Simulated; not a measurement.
# How long does CCSD(T) take for CH9GeNSi3?

CH9GeNSi3 (SMILES N#C[Si]([SiH3])([SiH3])[GeH3]) has 15 atoms, and is taken here as neutral and with spin multiplicity 1. A run at the CCSD(T)/def2-SVP level (159 basis functions) took 2.4 min, on 2 threads of an Intel Xeon at 2.5 GHz (Skylake/Cascade Lake). Every run below took under five minutes.

Neighbour distances include: Ge–Si 2.39 Å, Si–Si 2.35 Å, Si–C 1.86 Å, C–N 1.17 Å. Single points, computed with an electronic-structure code. Hardware for each run: 2 threads of an Intel Xeon at 2.5 GHz (Skylake/Cascade Lake).

| Method | Basis | Energy (hartree) | Correlation energy (hartree) | HOMO–LUMO gap (eV) | Dipole (D) | Wall time | Notes |
| --- | --- | --- | --- | --- | --- | --- | --- |
| PBE0 | def2-SVPD (222 functions) | −3042.39882 | – | 7.29 | 3.84 | 42 s | also forces |
| MP2 | def2-TZVPP (362 functions) | −3040.76300 | −0.97485 | – | – | 82 s | 26 frozen orbitals |
| CCSD(T) | def2-SVP (159 functions) | −3040.02348 | −0.91616 | – | – | 2.4 min | 26 frozen orbitals |

No ratio to PBE0/def2-SVPD is drawn for MP2/def2-TZVPP or CCSD(T)/def2-SVP, since the runs differ in settings.

Another geometry was used too. Neighbour distances include: Ge–Si 2.37 Å, Si–Si 2.34 Å, Si–C 1.87 Å, C–N 1.15 Å. Single point, run with an electronic-structure code. Settings: def2-SVP (159 functions); no search from other starts. r²SCAN-D4 took 11 s on 2 threads of an Intel Xeon at 2.5 GHz (Skylake/Cascade Lake). Result: energy −3042.98572 hartree, HOMO–LUMO gap 5.98 eV.

The CCSD(T)/def2-SVP run was launched with `dft run input.yaml --threads 2 --pin off --max-ram 5220MiB --events-out events.jsonl --progress --plain --runs-dir runs`.

Each time is the wall time of a single run on a shared host, where other jobs can slow it. The times of the program are those of a development build of December 2026. Unless noted, its times include a search for a lower state from other starts. Results belong to these settings; their convergence is not shown here.
